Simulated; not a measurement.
# Timings for C3H10SSi2: r²SCAN, CCSD(T) and more

C3H10SSi2 (SMILES C1C[SiH2][SiH2]SC1) has 16 atoms, and is taken here as neutral and with spin multiplicity 1. A run at the CCSD(T)/def2-SVP level (146 basis functions) finished in 33 s, on 2 threads of an Intel Xeon at 2.7 GHz. Every run below took under a minute.

Neighbour distances include: Si–S 2.16 Å, Si–Si 2.33 Å, C–S 1.85 Å, Si–C 1.90 Å. Single points, computed with an electronic-structure code. Hardware for each run: 2 threads of an Intel Xeon at 2.7 GHz.

| Method | Basis | Energy (hartree) | Correlation energy (hartree) | Wall time | Notes |
| --- | --- | --- | --- | --- | --- |
| MP2 | def2-TZVPP (359 functions) | −1095.86362 | −0.93980 | 21 s | 18 frozen orbitals |
| CCSD(T) | def2-SVP (146 functions) | −1095.31665 | −0.86377 | 33 s | 18 frozen orbitals |

No cost ratio is given, since the runs differ in settings.

Another geometry was used too. Neighbour distances include: Si–S 2.16 Å, Si–Si 2.31 Å, C–S 1.83 Å, Si–C 1.91 Å. Single point, computed with an electronic-structure code. Settings: def2-SVP (146 functions); no search from other starts. r²SCAN-D4 took 3.0 s on 2 threads of an Intel Xeon at 2.7 GHz. Result: energy −1096.99413 hartree, HOMO–LUMO gap 4.84 eV.

The CCSD(T)/def2-SVP run was launched with `dft run input.yaml --threads 2 --pin off --max-ram 5220MiB --events-out events.jsonl --progress --plain --runs-dir runs`.

Each time is the wall time of a single run on a shared host, where other jobs can slow it. The times of the program are those of a development build of December 2026. Unless noted, its times include a search for a lower state from other starts. The results hold for the settings shown, and need not be converged.
